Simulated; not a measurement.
# The cost of calculations on CH6AlS

CH6AlS has 9 atoms, and is taken here with a charge of +1 and with spin multiplicity 1. A run at the CCSD(T)/def2-TZVPP level (199 basis functions) finished in 38 s, on 2 threads of an Arm Neoverse V2.

Neighbour distances include: C–S 1.68 Å, Al–C 1.82 Å, S–H 1.36 Å, Al–H 1.55 Å. No bond of normal length joins CH4AlS and H2, which come within 2.14 Å. Single points, run with an electronic-structure code. Settings: def2-TZVPP (199 functions). Each one ran with 2 threads of an Arm Neoverse V2.

| Method | Energy (hartree) | Correlation energy (hartree) | HOMO–LUMO gap (eV) | Wall time | Notes |
| --- | --- | --- | --- | --- | --- |
| PBE-D4 | −681.63723 | – | – | 1.6 s |  |
| r²SCAN-D4 | −681.92037 | – | – | 3.6 s |  |
| B3LYP-D4 | −682.05807 | – | – | 2.5 s |  |
| PBE0-D4 | −681.69804 | – | 5.57 | 2.4 s |  |
| ωB97M-V | −681.92342 | – | – | 9.0 s |  |
| CCSD(T) | −680.99671 | −0.51069 | – | 38 s | 11 frozen orbitals |

With matching settings and hardware, r²SCAN-D4 took about 2.2 times as long as PBE-D4, ωB97M-V about 5.5 times and CCSD(T) about 23 times.

The CCSD(T) run was launched with `dft run in.yaml --threads 2 --pin off --events-out ev --progress --plain --max-ram 4352MiB`.

Each time is the wall time of a single run on a shared host, where other jobs can slow it. The program was a development build of December 2026, and later builds may differ in speed. Unless noted, its times include a search for a lower state from other starts. Results belong to these settings; their convergence is not shown here.
